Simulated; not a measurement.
Timings for NbS: PBE, CCSDT(Q) and more

NbS has 2 atoms, and is taken here as neutral and with spin multiplicity 6, which need not be its ground state. A run at the CCSDT(Q)/def2-TZVPP level (98 basis functions) needed 1.9 min, on one NVIDIA H100 GPU and 2 threads of an AMD EPYC 7R13 (Zen 3).

Neighbour distances: Nb–S 2.38 Å. Single points, computed with an electronic-structure code. Settings: def2-TZVPP (98 functions); unrestricted; core potential.

Method    Energy (hartree)  Correlation energy (hartree)  Wall time  Hardware                                            Notes
PBE       −454.90283        –                             31 s       1 × NVIDIA H100 + 2 threads, AMD EPYC 7R13 (Zen 3)
r²SCAN    −455.06473        –                             11 s       1 × NVIDIA H100 + 2 threads, AMD EPYC 7R13 (Zen 3)
HF        −453.89657        –                             15 s       1 thread, AMD EPYC 7R13 (Zen 3)
B3LYP     −455.09007        –                             9.5 s      1 × NVIDIA H100 + 2 threads, AMD EPYC 7R13 (Zen 3)
PBE0      −454.91031        –                             9.5 s      1 × NVIDIA H100 + 2 threads, AMD EPYC 7R13 (Zen 3)
ωB97M-V   −454.94151        –                             19 s       1 × NVIDIA H100 + 2 threads, AMD EPYC 7R13 (Zen 3)
B2PLYP    −454.75582        –                             10 s       1 × NVIDIA H100 + 2 threads, AMD EPYC 7R13 (Zen 3)  9 frozen orbitals
RPA@PBE   −454.29447        −0.43350                      12 s       1 × NVIDIA H100 + 2 threads, AMD EPYC 7R13 (Zen 3)  9 frozen orbitals
CCSD(T)   −454.14656        −0.24998                      50 s       1 × NVIDIA H100 + 2 threads, AMD EPYC 7R13 (Zen 3)  9 frozen orbitals
CCSDT(Q)  −454.14988        −0.25329                      1.9 min    1 × NVIDIA H100 + 2 threads, AMD EPYC 7R13 (Zen 3)  9 frozen orbitals

No ratio to PBE is drawn for the higher levels, because of searches for a lower state. CCSDT(Q) lies 3.32 millihartree below CCSD(T).

The CCSDT(Q) run was launched with:
    dft run in.yaml --threads 2 --pin off --events-out ev --progress --plain --max-ram 15360MiB --backend cuda --devices 0, --max-vram 18GiB

Each time is the wall time of a single run on a shared host, where other jobs can slow it. Other jobs may have used the GPU too. The program was a development build of December 2026, and later builds may differ in speed. Unless noted, its times include a search for a lower state from other starts. The results hold for the settings shown, and need not be converged.
